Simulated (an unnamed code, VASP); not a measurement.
# What PBE and HSE06 cost for Cs2PdI6

The system is a crystal of composition Cs2PdI6. A run at the HSE06 level (9 atoms, 2×2×2 k mesh) needed 18 min in VASP, with 1 MPI rank on an AMD EPYC 7R13 (Zen 3).

Cell: 9 atoms, space group Fm-3m, edges of 8.148 Å, angles of 60°, 42.50 Å³ per atom. Single points with forces and stress, run with the unnamed code. Settings: a 4×4×4 k mesh; no spin polarisation. Each one ran with 2 threads of an Arm Neoverse V2.

| Method | Basis | Gap (eV) | Pressure (GPa) | Largest force (eV/Å) | Notes |
| --- | --- | --- | --- | --- | --- |
| PBE | PAW, 420 eV | 0.06 | 0.5 | 0.069 | also bands on a path |
| r²SCAN | PAW, 500 eV | 0.19 | 0.0 | 0.001 |  |

Another cell: 9 atoms, space group Fm-3m, edges of 8.046 Å, angles of 60°, 40.92 Å³ per atom. Single point with forces and stress, computed with VASP 6.6.1. Settings: plane waves to 400 eV with PAW (Cs_sv, I, Pd); a 2×2×2 k mesh; no spin polarisation. HSE06 (PRECFOCK = Fast) took 18 min with 1 MPI rank on an AMD EPYC 7R13 (Zen 3). Result: gap 0.61 eV, pressure 0.3 GPa, largest force 0.264 eV/Å.

The time of HSE06 includes a first step with PBE, which took 61 s.

Starting cell: 9 atoms, space group Fm-3m, edges of 8.180 Å, angles of 60°, 43.01 Å³ per atom. Relaxation of cell and atoms, computed with VASP 6.6.1. Settings: plane waves to 550 eV with PAW (Cs_sv, I, Pd); a 5×5×5 k mesh; no spin polarisation. r²SCAN+U (U = 0.8 eV on Pd) took 2.1 h with 1 MPI rank on an AMD EPYC (Zen 5). Result: relaxed volume 42.27 Å³/atom, gap 0.29 eV.

The time of r²SCAN+U includes a first relaxation with PBE, which took 18 min.

Each step of the HSE06 run was launched with `mpirun -np 1 vasp_std > vasp.out`.

Each time is the wall time of a single run on a shared host, where other jobs can slow it. Gaps are read on the k mesh, which can miss the band edges. The results hold for the settings shown, and need not be converged.
